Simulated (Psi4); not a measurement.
# CH4FIn: results and run times by method

CH4FIn (SMILES [CH3][InH][F]) has 7 atoms, and is taken here as neutral and with spin multiplicity 3, which need not be its ground state. A run at the B3LYP/def2-SVPD level (107 basis functions) needed 34 s in Psi4, on 1 thread of an Intel Xeon 6975P-C (Granite Rapids). Every run below took under five minutes.

Neighbour distances: In–F 1.96 Å, In–C 2.21 Å, In–H 1.72 Å, C–H 1.08 to 1.09 Å. Single points, run with Psi4 1.11. Settings: def2-SVPD (107 functions); unrestricted; core potential. Hardware for each run: 1 thread of an Intel Xeon 6975P-C (Granite Rapids).

| Method | Energy (hartree) | Dipole (D) | Wall time | Notes |
| --- | --- | --- | --- | --- |
| M06-L | −330.33889 | 4.25 | 64 s |  |
| r²SCAN | −330.22777 | 4.35 | 68 s |  |
| B3LYP | −330.29154 | 4.55 | 34 s |  |
| PBE0 | −330.06787 | 4.87 | 59 s | also forces |

On like hardware and at like settings, B3LYP took about 0.54 times as long as M06-L. A ratio under one can come from fewer iterations or a quieter host. No ratio to M06-L is drawn for PBE0, since the runs differ in settings.

The B3LYP run was launched with `python job.py`.

Each time is the wall time of a single run on a shared host, where other jobs can slow it. Results belong to these settings; their convergence is not shown here.
